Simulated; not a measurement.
# SiSCl3 at 11 levels of theory: results, times and hardware

SiSCl3 (SMILES [S][Si](Cl)(Cl)Cl) has 5 atoms, and is taken here as neutral and with spin multiplicity 2. A run at the CCSD(T)/def2-TZVPP level (210 basis functions) took 1.7 min, on 4 threads of an AMD EPYC 9R45 (Zen 5). Every run below took under five minutes.

Neighbour distances: Si–Cl 2.03 Å, Si–S 2.10 Å. Single points, run with an electronic-structure code. Settings: unrestricted. Each run used 4 threads of an AMD EPYC 9R45 (Zen 5).

| Method | Basis | Energy (hartree) | Correlation energy (hartree) | Dipole (D) | Wall time | Notes |
| --- | --- | --- | --- | --- | --- | --- |
| LDA | def2-TZVPP (210 functions) | −2061.52497 | – | – | 3.8 s |  |
| BLYP-D4 | def2-TZVPP (210 functions) | −2068.50449 | – | – | 5.5 s |  |
| B97M-V | def2-TZVPP (210 functions) | −2067.96761 | – | – | 15 s |  |
| r²SCAN-D4 | def2-TZVPP (210 functions) | −2068.36281 | – | 0.18 | 9.0 s | also forces |
| HSE06-D4 | def2-TZVPP (210 functions) | −2067.75949 | – | – | 9.0 s |  |
| PBE0-D4 | def2-TZVPP (210 functions) | −2067.79627 | – | – | 8.0 s |  |
| r²SCANh-D4 | def2-TZVPP (210 functions) | −2068.35571 | – | – | 14 s |  |
| PBE-QIDH | def2-TZVPP (210 functions) | −2067.36836 | – | – | 9.0 s | 25 frozen orbitals |
| MP2 | def2-QZVPP (350 functions) | −2066.15125 | −0.89868 | – | 26 s | 25 frozen orbitals |
| RPA@PBE | def2-TZVPP (210 functions) | −2066.48179 | −1.35906 | – | 8.0 s | 25 frozen orbitals |
| CCSD(T) | def2-TZVPP (210 functions) | −2066.11377 | −0.91928 | – | 1.7 min | 25 frozen orbitals |

No ratio to LDA/def2-TZVPP is drawn for the higher levels, because of different settings or searches for a lower state.

The CCSD(T)/def2-TZVPP run was launched with `dft run in.yaml --threads 4 --pin off --events-out ev --progress --plain --max-ram 10444MiB`.

Times are wall-clock times, each measured once on a host shared with other jobs, which makes it rough. The times of the program are those of a development build of December 2026. Unless noted, its times include a search for a lower state from other starts. Results belong to these settings; their convergence is not shown here.
